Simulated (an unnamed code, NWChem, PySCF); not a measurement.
# What PBE and CCSD(T) cost for C2H7FOSi2

C2H7FOSi2 (SMILES C=C[SiH2]O[SiH2]F) has 13 atoms, and is taken here as neutral and with spin multiplicity 1. A run at the CCSD(T)/def2-TZVPP level (306 basis functions) finished in 8.0 s in the unnamed code, on one NVIDIA H100 GPU and 2 threads of an AMD EPYC 7R13 (Zen 3).

Neighbour distances include: Si–F 1.60 Å, Si–O 1.61 to 1.64 Å, Si–C 1.85 Å, C–C 1.33 Å. Single points, run with the unnamed code. Each run used one NVIDIA H100 GPU and 2 threads of an AMD EPYC 7R13 (Zen 3).

| Method | Basis | Energy (hartree) | Correlation energy (hartree) | HOMO–LUMO gap (eV) | Dipole (D) | Wall time | Notes |
| --- | --- | --- | --- | --- | --- | --- | --- |
| PBE-D4 | def2-TZVPP (306 functions) | −834.15430 | – | 5.37 | 0.81 | 2.1 s | also forces |
| r²SCAN-D4 | def2-TZVPP (306 functions) | −834.56507 | – | 5.80 | 0.81 | 2.9 s | also forces |
| PBE0-D4 | def2-TZVPP (306 functions) | −834.22617 | – | 7.51 | – | 2.2 s |  |
| ωB97M-V | def2-TZVPP (306 functions) | −834.61293 | – | 11.87 | 0.80 | 4.1 s | also forces |
| ωB97X-V | def2-TZVPP (306 functions) | −834.56947 | – | 12.11 | – | 2.8 s |  |
| B2PLYP | def2-TZVPP (306 functions) | −834.33234 | – | – | – | 4.6 s | 14 frozen orbitals |
| MP2 | def2-QZVPP (578 functions) | −833.42882 | −1.12724 | – | – | 7.5 s | 14 frozen orbitals |
| CCSD(T) | def2-TZVPP (306 functions) | −833.40289 | −1.13271 | – | – | 8.0 s | 14 frozen orbitals |

No ratio to PBE-D4/def2-TZVPP is drawn for the higher levels, because of different settings or a GPU on a shared host.

Another geometry was used too. Neighbour distances include: Si–F 1.62 Å, Si–O 1.63 to 1.67 Å, Si–C 1.86 Å, C–C 1.34 Å. NMR calculations, run with PySCF 2.14.0 (with in-house routines). Settings: density fitting. Each run used 1 thread of an Arm Neoverse V2.

| Method | Basis | Mean C shielding (ppm) | Mean H shielding (ppm) | HOMO–LUMO gap (eV) | Notes |
| --- | --- | --- | --- | --- | --- |
| KT2 | pcSseg-2 (328 functions) | 45.7 | 25.36 | 5.32 |  |
| PBE0 | pcSseg-1 (151 functions) | 40.7 | 25.57 | 7.53 | also field gradients |

Another geometry was used too. Neighbour distances include: Si–F 1.59 Å, Si–O 1.62 to 1.64 Å, Si–C 1.85 Å, C–C 1.33 Å. Single points with forces, run with NWChem 7.3.0.

| Method | Basis | Energy (hartree) | HOMO–LUMO gap (eV) | Dipole (D) | Hardware | Notes |
| --- | --- | --- | --- | --- | --- | --- |
| PBE | def2-SVP (127 functions) | −833.61216 | 5.47 | 1.71 | 1 thread, Intel Xeon Platinum 8375C (Ice Lake) |  |
| B3LYP | 6-31G* (112 functions) | −834.59562 | 7.31 | 1.86 | 1 thread, Intel Xeon Platinum 8488C (Sapphire Rapids) | Cartesian functions |

The CCSD(T)/def2-TZVPP run was launched with `dft run in.yaml --threads 2 --pin off --events-out ev --progress --plain --max-ram 22528MiB --backend cuda --devices 0, --max-vram 18GiB`.

Times are wall-clock times, each measured once on a shared host, where other jobs can slow it. Other jobs may have used the GPU too. The unnamed code was a development build of December 2026, and later builds may differ in speed. Unless noted, its times include a search for a lower state from other starts. The results hold for the settings shown, and need not be converged.
